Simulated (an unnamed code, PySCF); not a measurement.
# Timings for C6H6F2Si: r²SCAN, CCSD(T) and more

C6H6F2Si (SMILES C#CC1(F)CC=C1[SiH2]F) has 15 atoms, and is taken here as neutral and with spin multiplicity 1. A run at the CCSD(T)/def2-SVP level (160 basis functions) finished in 77 s in the unnamed code, on 4 threads of an Arm Neoverse V1.

Neighbour distances include: Si–F 1.63 Å, Si–C 1.86 Å, C–F 1.39 Å, C–C 1.21 to 1.57 Å. Single points, computed with the unnamed code. Each run used 4 threads of an Arm Neoverse V1.
- MP2 (def2-TZVPP, 374 functions; 13 frozen orbitals): 21 s; energy −720.18279 hartree, correlation energy −1.54796 hartree
- CCSD(T) (def2-SVP, 160 functions; 13 frozen orbitals): 77 s; energy −719.35204 hartree, correlation energy −1.33373 hartree

No ratio is drawn from the two times, since the runs differ in settings.

Another geometry was used too. Neighbour distances include: Si–F 1.61 Å, Si–C 1.87 Å, C–F 1.39 Å, C–C 1.20 to 1.56 Å. NMR calculation with field gradients, computed with PySCF 2.14.0 (with in-house routines). Settings: pcSseg-1 (190 functions); density fitting; PBE0. Result: mean C shielding 81.3 ppm, mean H shielding 27.20 ppm, HOMO–LUMO gap 6.96 eV.

Neighbour distances include: Si–F 1.61 Å, Si–C 1.87 Å, C–F 1.39 Å, C–C 1.20 to 1.56 Å. Single point, computed with the unnamed code. Settings: def2-SVP (160 functions); no search from other starts. r²SCAN-D4 took 3.3 s on 4 threads of an Arm Neoverse V1. Result: energy −720.67770 hartree.

The CCSD(T)/def2-SVP run was launched with `dft run input.yaml --threads 4 --pin off --max-ram 7830MiB --events-out events.jsonl --progress --plain --runs-dir runs`.

Each time is the wall time of a single run on a host shared with other jobs, which makes it rough. The times of the unnamed code are those of a development build of December 2026. Unless noted, its times include a search for a lower state from other starts. Results belong to these settings; their convergence is not shown here.
